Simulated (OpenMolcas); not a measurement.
# How long does r²SCAN0 take for CH3NS?

CH3NS has 6 atoms, and is taken here with a charge of −1 and with spin multiplicity 2. A run at the r²SCAN0/def2-SVP level (61 basis functions) took 18 s in OpenMolcas, on 1 thread of an Arm Neoverse V1. Every run below took under a minute.

Neighbour distances include: C–S 1.75 Å, C–N 1.25 Å, S–H 1.34 Å, N–H 1.01 Å. Single points with forces, computed with OpenMolcas 26.06. Settings: unrestricted.

| Method | Basis | Energy (hartree) | Wall time | Hardware | Notes |
| --- | --- | --- | --- | --- | --- |
| revTPSS | aug-cc-pVDZ (100 functions) | −492.68951 | 23 s | 1 thread, Intel Xeon 6975P-C (Granite Rapids) | RICD fitting |
| r²SCAN0 | def2-SVP (61 functions) | −492.44416 | 18 s | 1 thread, Arm Neoverse V1 |  |

No cost ratio is given, since the runs differ in hardware and settings. The highest filled level lies above zero in at least one run, where the extra charge is then held only by the finite basis.

The r²SCAN0/def2-SVP run was launched with `pymolcas job.inp > job.log`.

Each time is the wall time of a single run on a shared host, where other jobs can slow it. Results belong to these settings; their convergence is not shown here.
